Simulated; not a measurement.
# Timings for CH4BFN: r²SCAN, CCSD(T) and more

CH4BFN (SMILES N[CH]BF) has 8 atoms, and is taken here as neutral and with spin multiplicity 2. A run at the CCSD(T)/def2-SVP level (76 basis functions) took 32 s, on 1 thread of an AMD EPYC (Zen 3). Every run below took under a minute.

Neighbour distances include: B–F 1.35 Å, C–N 1.36 Å, B–C 1.51 Å, N–H 1.01 Å. Single points, computed with an electronic-structure code. Settings: unrestricted. Each one ran with 1 thread of an AMD EPYC (Zen 3).

| Method | Basis | Energy (hartree) | Correlation energy (hartree) | Wall time | Notes |
| --- | --- | --- | --- | --- | --- |
| MP2 | def2-TZVPP (180 functions) | −219.60181 | −0.70747 | 14 s | 4 frozen orbitals |
| CCSD(T) | def2-SVP (76 functions) | −219.23723 | −0.60578 | 32 s | 4 frozen orbitals |

No ratio is drawn from the two times, since the runs differ in settings.

Another geometry was used too. Neighbour distances include: B–F 1.35 Å, C–N 1.36 Å, B–C 1.50 Å, N–H 1.01 Å. Single point, computed with an electronic-structure code. Settings: def2-SVP (76 functions); unrestricted; no search from other starts. r²SCAN-D4 took 6.3 s on 1 thread of an AMD EPYC (Zen 3). Result: energy −219.69665 hartree.

The CCSD(T)/def2-SVP run was launched with `dft run input.yaml --threads 1 --pin off --max-ram 2610MiB --events-out events.jsonl --progress --plain --runs-dir runs`.

Times are wall-clock times, each measured once on a host shared with other jobs, which makes it rough. The times of the program are those of a development build of December 2026. Unless noted, its times include a search for a lower state from other starts. The results hold for the settings shown, and need not be converged.
